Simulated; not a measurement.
How long does r²SCAN take for GeSiNH2F3?

GeSiNH2F3 (SMILES N[Si](F)=[Ge]([F])[F]) has 8 atoms, and is taken here as neutral and with spin multiplicity 1. A run at the r²SCAN-D4/def2-SVP level (116 basis functions) needed 1.2 s, on 2 threads of an Intel Xeon 6975P-C (Granite Rapids). Every run below took under ten seconds.

Neighbour distances include: Ge–Si 2.74 Å, Ge–F 1.86 to 1.87 Å, Si–F 1.64 Å, Si–N 1.69 Å. Single points, computed with an electronic-structure code. Each one ran with 2 threads of an Intel Xeon 6975P-C (Granite Rapids).

Method     Basis                     Energy (hartree)  HOMO–LUMO gap (eV)  Wall time  Notes
r²SCAN-D4  def2-SVP (116 functions)  −2721.30131       3.49                1.2 s      no search from other starts
HF         STO-3G (49 functions)     −2686.35690       –                   0.20 s

No ratio is drawn from the two times, since the runs differ in settings.

The r²SCAN-D4/def2-SVP run was launched with:
    dft run input.yaml --threads 2 --pin off --max-ram 4350MiB --events-out events.jsonl --progress --plain --runs-dir runs

Each time is the wall time of a single run on a host shared with other jobs, which makes it rough. The program was a development build of December 2026, and later builds may differ in speed. Unless noted, its times include a search for a lower state from other starts. The results hold for the settings shown, and need not be converged.
